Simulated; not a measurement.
# CH7AlFNO: results and run times by method

CH7AlFNO has 12 atoms, and is taken here as neutral and with spin multiplicity 1. A run at the CCSD(T)/def2-TZVPP level (264 basis functions) took 2.2 min, on 8 threads of an Arm Neoverse V1. Every run below took under five minutes.

Neighbour distances include: Al–F 1.68 Å, Al–O 2.00 Å, Al–N 1.82 Å, Al–C 1.94 Å. The geometry need not be a minimum. Single points, computed with an electronic-structure code. Each one ran with 8 threads of an Arm Neoverse V1.

| Method | Basis | Energy (hartree) | Correlation energy (hartree) | HOMO–LUMO gap (eV) | Wall time | Notes |
| --- | --- | --- | --- | --- | --- | --- |
| LDA | def2-TZVPP (264 functions) | −511.77871 | – | – | 0.90 s |  |
| PBE-D4 | def2-TZVPP (264 functions) | −514.42246 | – | – | 1.4 s |  |
| B97M-V | def2-TZVPP (264 functions) | −514.73230 | – | – | 6.0 s |  |
| r²SCAN-D4 | def2-TZVPP (264 functions) | −514.70251 | – | – | 2.9 s |  |
| HF | STO-3G (36 functions) | −506.22160 | – | – | 0.10 s |  |
| B3LYP-D4 | def2-TZVPP (264 functions) | −514.90323 | – | – | 1.8 s |  |
| PBE0-D4 | def2-TZVPP (264 functions) | −514.45799 | – | 7.26 | 1.9 s |  |
| ωB97M-V | def2-TZVPP (264 functions) | −514.74638 | – | – | 5.5 s |  |
| PBE-QIDH | def2-TZVPP (264 functions) | −514.33695 | – | – | 3.7 s | 9 frozen orbitals |
| MP2 | def2-QZVPP (508 functions) | −513.99421 | −1.07265 | – | 15 s | 9 frozen orbitals |
| RPA@PBE | def2-TZVPP (264 functions) | −514.41452 | −1.56892 | – | 4.2 s | 9 frozen orbitals |
| CCSD(T) | def2-TZVPP (264 functions) | −513.95796 | −1.05730 | – | 2.2 min | 9 frozen orbitals |

At the same numerical settings on the same kind of machine, PBE-QIDH/def2-TZVPP took about 2.7 times as long as PBE-D4/def2-TZVPP, RPA@PBE/def2-TZVPP about 3.1 times and CCSD(T)/def2-TZVPP about 98 times. No ratio to PBE-D4/def2-TZVPP is drawn for MP2/def2-QZVPP, since the runs differ in settings.

The CCSD(T)/def2-TZVPP run was launched with `dft run in.yaml --threads 8 --pin off --events-out ev --progress --plain --max-ram 19148MiB`.

Each time is the wall time of a single run on a host shared with other jobs, which makes it rough. The program was a development build of December 2026, and later builds may differ in speed. Unless noted, its times include a search for a lower state from other starts. The results hold for the settings shown, and need not be converged.
